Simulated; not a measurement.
# Timings for BSi9NH14Cl2: PBE, CCSD(T) and more

BSi9NH14Cl2 has 27 atoms, and is taken here as neutral and with spin multiplicity 1. A run at the CCSD(T)/def2-TZVP level (496 basis functions) finished in 49 s, on one NVIDIA H100 GPU and 11 threads of an AMD EPYC 7R13 (Zen 3). Every run below took under a minute.

Neighbour distances include: Si–Si 2.35 to 2.37 Å, B–Cl 1.76 to 1.77 Å, Si–N 1.78 Å, B–N 1.39 Å. Single points, computed with an electronic-structure code. Hardware for each run: one NVIDIA H100 GPU and 11 threads of an AMD EPYC 7R13 (Zen 3).

| Method | Basis | Energy (hartree) | Dipole (D) | Wall time | Notes |
| --- | --- | --- | --- | --- | --- |
| LDA | def2-TZVPP | −3600.07357 | 1.65 | 4.8 s | also forces |
| PBE-D4 | def2-TZVPP | −3612.45622 | 1.56 | 5.5 s | also forces |
| B97M-V | def2-TZVPP | −3613.35776 | 1.45 | 6.8 s | also forces |
| r²SCAN-D4 | def2-TZVPP | −3613.91399 | 1.61 | 7.1 s | also forces |
| B3LYP-D4 | def2-TZVPP | −3614.51447 | 1.60 | 7.3 s | also forces |
| PBE0-D4 | def2-TZVPP | −3612.79708 | 1.65 | 7.8 s | also forces |
| ωB97M-V | def2-TZVPP | −3613.94739 | 1.60 | 12 s | also forces |
| PBE-QIDH | def2-TZVPP | −3611.79649 | – | 11 s |  |
| MP2 | def2-TZVPP | −3608.79050 | – | 8.1 s |  |
| CCSD(T) | def2-TZVP (496 functions) | −3608.99526 | – | 49 s |  |

No ratio to PBE-D4/def2-TZVPP is drawn for the higher levels, because of different settings or a GPU on a shared host.

Times are wall-clock times, each measured once on a host shared with other jobs, which makes it rough. Other jobs may have used the GPU too. The times of the program are those of a development build of December 2026. Unless noted, its times include a search for a lower state from other starts. The results hold for the settings shown, and need not be converged.
